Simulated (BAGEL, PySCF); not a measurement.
# The cost of calculations on CH4AlBO

CH4AlBO (SMILES [BH]1O[CH2][AlH]1) has 8 atoms, and is taken here as neutral and with spin multiplicity 1. A run at the G₀W₀@BP86/def2-TZVP level (154 basis functions) finished in 40 s in PySCF, on 1 thread of an Arm Neoverse V1. Every run below took under a minute.

Neighbour distances include: Al–C 2.00 Å, Al–B 2.13 Å, C–O 1.47 Å, B–O 1.35 Å. Single points, computed with BAGEL 1.2.2. Settings: cc-pVDZ (80 functions); density fitting with qzvpp-jkfit. Hardware for each run: 1 thread of an Arm Neoverse V1.
- HF: 1.1 s; energy −381.63063 hartree, HOMO–LUMO gap 10.07 eV, dipole 1.84 D
- B3LYP: 9.0 s; energy −383.00906 hartree, HOMO–LUMO gap 4.20 eV, dipole 1.42 D
- PBE0: 8.4 s; energy −382.70341 hartree, HOMO–LUMO gap 4.57 eV, dipole 1.44 D

No ratio to HF is drawn for B3LYP or PBE0, because of a very short run.

The geometry is the same as above. Single point, run with PySCF 2.14.0. Settings: def2-TZVP (154 functions). G₀W₀@BP86 took 40 s on 1 thread of an Arm Neoverse V1. Result: HOMO–LUMO gap 8.02 eV.

The GW gap is that between quasiparticle levels.

The G₀W₀@BP86/def2-TZVP run was launched with `OMP_NUM_THREADS=1 python calc.py`.

Times are wall-clock times, each measured once on a host shared with other jobs, which makes it rough. The results hold for the settings shown, and need not be converged.
